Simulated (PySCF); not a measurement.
# How long does PBE0 take for C5H11BFP?

C5H11BFP (SMILES CC1(F)CCC1BP) has 19 atoms, and is taken here as neutral and with spin multiplicity 1. A TDDFT calculation at the PBE0/def2-SVPD level (255 basis functions) took 52 s in PySCF, on 1 thread of an Arm Neoverse V1. Every run below took under a minute.

Neighbour distances include: B–P 1.86 Å, C–F 1.39 Å, C–C 1.52 to 1.55 Å, B–C 1.58 Å. TDDFT calculations with polarisability, computed with PySCF 2.14.0 (with in-house routines). Settings: density fitting. Each run used 1 thread of an Arm Neoverse V1.
- OLYP (6-31++G**, 214 functions; 3 singlets): 40 s; lowest singlet excitation 4.52 eV, HOMO–LUMO gap 3.94 eV
- PBE0 (def2-SVPD, 255 functions; 6 singlets and 2 triplets): 52 s; lowest singlet excitation 4.76 eV, HOMO–LUMO gap 5.81 eV

No cost ratio is given, since the runs differ in settings.

Times are wall-clock times, each measured once on a shared host, where other jobs can slow it. Results belong to these settings; their convergence is not shown here.
